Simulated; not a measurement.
# The cost of calculations on Si48C47Te

The system is a supercell of composition Si48C47Te with a charge of +1 per cell. A run at the HSE06 level (96 atoms, 1×1×1 shifted k mesh) needed 61 s, on one NVIDIA H100 GPU and 4 threads of an AMD EPYC 7R13 (Zen 3). Every run below took under five minutes.

Cell: 96 atoms, edges of 9.234, 10.663 and 10.076 Å, angles of 90°, 10.33 Å³ per atom. Single points with forces, populations and analysis of states, computed with an electronic-structure code. Settings: a 1×1×1 shifted k mesh; spin-polarised; symmetry off. Each one ran with one NVIDIA H100 GPU and 4 threads of an AMD EPYC 7R13 (Zen 3).

| Method | Basis | Gap (eV) | Largest force (eV/Å) | Net moment (μB) | Wall time |
| --- | --- | --- | --- | --- | --- |
| r²SCAN | PAW, 500 eV | 0.47 | 0.347 | 1.00 | 11 s |
| HSE06 | PAW, 420 eV | – | 0.255 | – | 61 s |

No ratio is drawn from the two times, since the runs differ in settings. At one k point in this cell, the results of HSE06 may be off. A busy host probably lengthened the run of r²SCAN.

The HSE06 run was launched with `dft run in.yaml --threads 4 --pin off --max-ram 42750MiB --runs-dir r --events-out ev --progress --plain --backend cuda --devices 0, --max-vram 37GiB`.

Times are wall-clock times, each measured once on a shared host, where other jobs can slow it. Other jobs may have used the GPU too. The times of the program are those of a development build of December 2026. With spin, its times can include a search for a lower state. Gaps lie between the cell's highest filled and lowest empty level on the k mesh. Results belong to these settings; their convergence is not shown here.
